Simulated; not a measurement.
# Hf2CuAl3 at 2 levels of theory: results, times and hardware

The system is a crystal of composition Hf2CuAl3. A relaxation of cell and atoms at the r²SCAN level (6 atoms, 9×9×9 k mesh) took 2.9 min, on 1 thread of an Arm Neoverse V2.

Starting cell: 6 atoms, space group R-3m, edges of 5.120 Å, angles of 61.5°, 16.34 Å³ per atom. Relaxations of cell and atoms, run with an electronic-structure code. Settings: a 9×9×9 k mesh; no spin polarisation.

| Method | Basis | Relaxed volume (Å³/atom) | Gap (eV) | Wall time | Hardware |
| --- | --- | --- | --- | --- | --- |
| PBE | PAW, 420 eV | 16.70 | none | 2.1 min | 1 thread, Arm Neoverse V1 |
| r²SCAN | PAW, 500 eV | 16.41 | none | 2.9 min | 1 thread, Arm Neoverse V2 |

No cost ratio is given, since the runs differ in hardware and settings.

The r²SCAN run was launched with `dft run input.yaml --threads 1 --pin off --max-ram 2560MiB --backend cpu --events-out ev --progress --plain --runs-dir out`.

Times are wall-clock times, each measured once on a host shared with other jobs, which makes it rough. The times of the program are those of a development build of December 2026. The results hold for the settings shown, and need not be converged.
